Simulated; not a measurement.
# How long does CCSD(T) take for InP2?

InP2 has 3 atoms, and is taken here with a charge of −1 and with spin multiplicity 3, which need not be its ground state. A run at the CCSD(T)/def2-TZVPPD level (152 basis functions) took 9.0 s, on 4 threads of an AMD EPYC 9R45 (Zen 5), building on an earlier run. Every run below took under ten seconds.

Neighbour distances: In–P 2.67 Å, P–P 2.08 Å. Single points, run with an electronic-structure code. Settings: unrestricted; no search from other starts; core potential; started from an earlier run. Each run used 4 threads of an AMD EPYC 9R45 (Zen 5).

| Method | Basis | Energy (hartree) | Correlation energy (hartree) | Wall time | Notes |
| --- | --- | --- | --- | --- | --- |
| BLYP-D4 | def2-TZVPD (142 functions) | −872.89221 | – | 1.0 s |  |
| PBE-D4 | def2-TZVPD (142 functions) | −872.62068 | – | 1.0 s |  |
| r²SCAN-D4 | def2-TZVPD (142 functions) | −872.94167 | – | 2.0 s |  |
| HF | def2-TZVPD (142 functions) | −870.74792 | – | 1.4 s |  |
| HSE06-D4 | def2-TZVPD (142 functions) | −872.65175 | – | 1.4 s |  |
| PBE0-D4 | def2-TZVPD (142 functions) | −872.66623 | – | 1.4 s |  |
| PBE-QIDH | def2-TZVPD (142 functions) | −872.27499 | – | 1.9 s | 14 frozen orbitals |
| MP2 | def2-TZVPD (142 functions) | −871.30091 | −0.55297 | 1.2 s | 14 frozen orbitals |
| RPA@PBE | def2-TZVPD (142 functions) | −871.55567 | −0.85354 | 1.6 s | 14 frozen orbitals |
| CCSD(T) | def2-TZVPPD (152 functions) | −871.34790 | −0.59989 | 9.0 s | 14 frozen orbitals |

No ratio to PBE-D4/def2-TZVPD is drawn for the higher levels, because of different settings or a start from an earlier run. The highest filled level lies above zero in at least one run, where the extra charge is then held only by the finite basis.

The CCSD(T)/def2-TZVPPD run was launched with `dft run in.yaml --threads 4 --pin off --events-out ev --progress --plain --max-ram 3916MiB`.

Times are wall-clock times, each measured once on a shared host, where other jobs can slow it. The times of the program are those of a development build of December 2026. Results belong to these settings; their convergence is not shown here.
